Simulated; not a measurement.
# C2H7AlS: results and run times by method

C2H7AlS has 11 atoms, and is taken here with a charge of +1 and with spin multiplicity 2. A run at the CCSD(T)/def2-SVP level (99 basis functions) took 1.7 min, on 1 thread of an Arm Neoverse V1. Every run below took under five minutes.

Neighbour distances include: Al–S 2.18 Å, C–S 1.82 Å, Al–C 1.95 Å, Al–H 1.58 Å. Single points, computed with an electronic-structure code. Settings: def2-SVP (99 functions); unrestricted. Hardware for each run: 1 thread of an Arm Neoverse V1.

| Method | Energy (hartree) | Correlation energy (hartree) | Wall time | Notes |
| --- | --- | --- | --- | --- |
| PBE | −720.05498 | – | 30 s |  |
| SVWN5 | −717.28248 | – | 14 s |  |
| r²SCAN | −720.37728 | – | 63 s |  |
| HF | −718.73825 | – | 8.4 s |  |
| B3LYP | −720.52588 | – | 48 s |  |
| PBE0 | −720.12926 | – | 37 s |  |
| MP2 | −719.19380 | −0.45556 | 8.7 s | 12 frozen orbitals |
| CCSD(T) | −719.26925 | −0.53100 | 1.7 min | 12 frozen orbitals |

No ratio to PBE is drawn for the higher levels, because of different settings or searches for a lower state. MP2 gives 86 % of the correlation energy of CCSD(T).

The CCSD(T) run was launched with `dft run molecule.yaml --threads 1 --pin off --max-ram 2610MiB --events-out events.jsonl --progress --plain --runs-dir runs`.

Times are wall-clock times, each measured once on a shared host, where other jobs can slow it. The program was a development build of December 2026, and later builds may differ in speed. Unless noted, its times include a search for a lower state from other starts. Results belong to these settings; their convergence is not shown here.
